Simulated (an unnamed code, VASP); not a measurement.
SrCl2 at 8 levels of theory: results, times and hardware

The system is a crystal of composition SrCl2. A run at the G₀W₀@PBE level (3 atoms, 4×4×4 k mesh) finished in 13 min in the unnamed code, on 2 threads of an Arm Neoverse V1.

Cell: 3 atoms, space group Fm-3m, edges of 4.916 Å, angles of 60°, 27.98 Å³ per atom. Single points, computed with the unnamed code. Settings: no spin polarisation.

Method      Basis                               k mesh  Gap (eV)  Pressure (GPa)  Correlation energy (eV/atom)  Wall time  Hardware                                                Notes
PBE         PAW, 420 eV                         6×6×6   5.39      1.4             –                             2.1 s      2 threads, Arm Neoverse V1                              also forces, stress and bands on a path
r²SCAN      PAW, 500 eV                         4×4×4   5.98      0.7             –                             2.2 s      4 threads, Arm Neoverse N1                              also forces and stress
HSE06       PAW, 420 eV                         4×4×4   6.67      0.9             –                             28 s       4 threads, Intel Xeon Platinum 8488C (Sapphire Rapids)  also forces, stress and bands on a path
RPA@PBE     norm-conserving potentials, 925 eV  4×4×4   –         –               −12.382                       9.1 min    1 × NVIDIA H100 + 2 threads, AMD EPYC 7R13 (Zen 3)      response to 219 eV, extrapolated
G₀W₀@HSE06  PAW, 420 eV                         4×4×4   8.09      –               –                             5.8 min    2 threads, Arm Neoverse V1                              315 empty bands; screening to 140 eV; contour deformation
G₀W₀@LDA    PAW, 420 eV                         4×4×4   7.37      –               –                             2.6 min    2 threads, Arm Neoverse V1                              315 empty bands; screening to 140 eV; contour deformation
G₀W₀@PBE    PAW, 420 eV                         4×4×4   7.60      –               –                             13 min     2 threads, Arm Neoverse V1                              580 empty bands; screening to 210 eV; contour deformation

No ratio to PBE is drawn for the higher levels, since the runs differ in hardware or settings. The 8.09 eV of G₀W₀@HSE06 is a quasiparticle gap; its starting point has 6.67 eV.

The cell is the same as above. Single points, run with VASP 6.6.1. Settings: a 4×4×4 k mesh; no spin polarisation.

Method    Basis                          Gap (eV)  Pressure (GPa)  Hardware                                                 Notes
LDA       PAW (Cl, Sr_sv), 520 eV        4.93      −2.4            1 MPI rank, Intel Xeon Platinum 8488C (Sapphire Rapids)  also forces, stress and fields on a grid
r²SCAN    PAW (Cl, Sr_sv), 520 eV        5.98      0.8             1 MPI rank, Intel Xeon Platinum 8488C (Sapphire Rapids)  also forces and stress
HSE06     PAW (Cl, Sr_sv), 520 eV        6.66      1.0             1 MPI rank, Intel Xeon Platinum 8488C (Sapphire Rapids)  also forces, stress and fields on a grid
G₀W₀@PBE  PAW (Cl_GW, Sr_sv_GW), 500 eV  7.33      –               1 MPI rank, AMD EPYC (Zen 3)                             148 bands; screening to 80 eV; PRECFOCK = Fast

From LDA to HSE06 the gap goes from 4.93 to 6.66 eV. The 7.33 eV of G₀W₀@PBE is a quasiparticle gap; its starting point has 5.39 eV.

The G₀W₀@PBE (unnamed code) run was launched with:
    dft run input.yaml --threads 2 --pin off --max-ram 3686MiB --backend cpu --events-out ev --progress --plain --runs-dir out

Each time is the wall time of a single run on a host shared with other jobs, which makes it rough. Other jobs may have used the GPU too. The unnamed code was a development build of December 2026, and later builds may differ in speed. Gaps are read on the k mesh, which can miss the band edges. Results belong to these settings; their convergence is not shown here.
